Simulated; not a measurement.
# C6H13NO at 11 levels of theory: results, times and hardware

C6H13NO (SMILES CCCC(=O)N(C)C) has 21 atoms, and is taken here as neutral and with spin multiplicity 1. A run at the CCSD(T)/def2-TZVPP level (430 basis functions) finished in 3.2 min, on one NVIDIA H100 GPU and 2 threads of an AMD EPYC 7R13 (Zen 3).

Neighbour distances: C–O 1.22 Å, C–N 1.36 to 1.44 Å, C–C 1.52 Å, C–H 1.09 to 1.10 Å. Single points, run with an electronic-structure code. Each one ran with one NVIDIA H100 GPU and 2 threads of an AMD EPYC 7R13 (Zen 3).

| Method | Basis | Energy (hartree) | Correlation energy (hartree) | HOMO–LUMO gap (eV) | Dipole (D) | Wall time | Notes |
| --- | --- | --- | --- | --- | --- | --- | --- |
| LDA | def2-TZVPP (430 functions) | −363.39247 | – | 5.28 | – | 3.5 s |  |
| revPBE-D4 | def2-TZVPP (430 functions) | −366.53551 | – | 5.32 | – | 3.6 s |  |
| B97M-V | def2-TZVPP (430 functions) | −366.57359 | – | 6.04 | – | 4.2 s |  |
| r²SCAN-D4 | def2-TZVPP (430 functions) | −366.38760 | – | 5.88 | 3.48 | 4.1 s | also forces |
| BHLYP-D4 | def2-TZVPP (430 functions) | −366.39091 | – | 9.55 | – | 3.5 s |  |
| HSE06-D4 | def2-TZVPP (430 functions) | −366.15535 | – | 6.95 | – | 3.8 s |  |
| PBE0-D4 | def2-TZVPP (430 functions) | −366.17740 | – | 7.74 | – | 3.0 s |  |
| B2PLYP | def2-TZVPP (430 functions) | −366.27905 | – | – | – | 5.0 s | 8 frozen orbitals |
| MP2 | def2-QZVPP (846 functions) | −365.82817 | −1.57028 | – | – | 15 s | 8 frozen orbitals |
| RPA@PBE | def2-TZVPP (430 functions) | −366.55876 | −2.40345 | – | – | 6.0 s | 8 frozen orbitals |
| CCSD(T) | def2-TZVPP (430 functions) | −365.83934 | −1.59832 | – | – | 3.2 min | 8 frozen orbitals |

No ratio to LDA/def2-TZVPP is drawn for the higher levels, because of different settings or a GPU on a shared host.

The CCSD(T)/def2-TZVPP run was launched with `dft run in.yaml --threads 2 --pin off --events-out ev --progress --plain --max-ram 22528MiB --backend cuda --devices 0, --max-vram 18GiB`.

Each time is the wall time of a single run on a shared host, where other jobs can slow it. Other jobs may have used the GPU too. The program was a development build of December 2026, and later builds may differ in speed. Unless noted, its times include a search for a lower state from other starts. The results hold for the settings shown, and need not be converged.
